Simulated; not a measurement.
# AlH2SO at 6 levels of theory: results, times and hardware

AlH2SO (SMILES [O][AlH][SH]) has 5 atoms, and is taken here as neutral and with spin multiplicity 2. A run at the CCSD(T)/def2-TZVPP level (143 basis functions) needed 41 s, on 2 threads of an Arm Neoverse V2. Every run below took under a minute.

Neighbour distances: Al–S 2.17 Å, Al–O 1.73 Å, S–H 1.35 Å, Al–H 1.57 Å. Single points, computed with an electronic-structure code. Settings: def2-TZVPP (143 functions); unrestricted. Hardware for each run: 2 threads of an Arm Neoverse V2.

| Method | Energy (hartree) | Correlation energy (hartree) | Wall time | Notes |
| --- | --- | --- | --- | --- |
| PBE-D4 | −716.71681 | – | 5.5 s |  |
| r²SCAN-D4 | −717.01740 | – | 12 s |  |
| B3LYP-D4 | −717.15390 | – | 6.5 s |  |
| PBE0-D4 | −716.77196 | – | 6.5 s |  |
| ωB97M-V | −717.04347 | – | 22 s |  |
| CCSD(T) | −716.06701 | −0.49335 | 41 s | 11 frozen orbitals |

No ratio to PBE-D4 is drawn for the higher levels, because of different settings or searches for a lower state.

The CCSD(T) run was launched with `dft run in.yaml --threads 2 --pin off --events-out ev --progress --plain --max-ram 4352MiB`.

Times are wall-clock times, each measured once on a shared host, where other jobs can slow it. The times of the program are those of a development build of December 2026. Unless noted, its times include a search for a lower state from other starts. The results hold for the settings shown, and need not be converged.
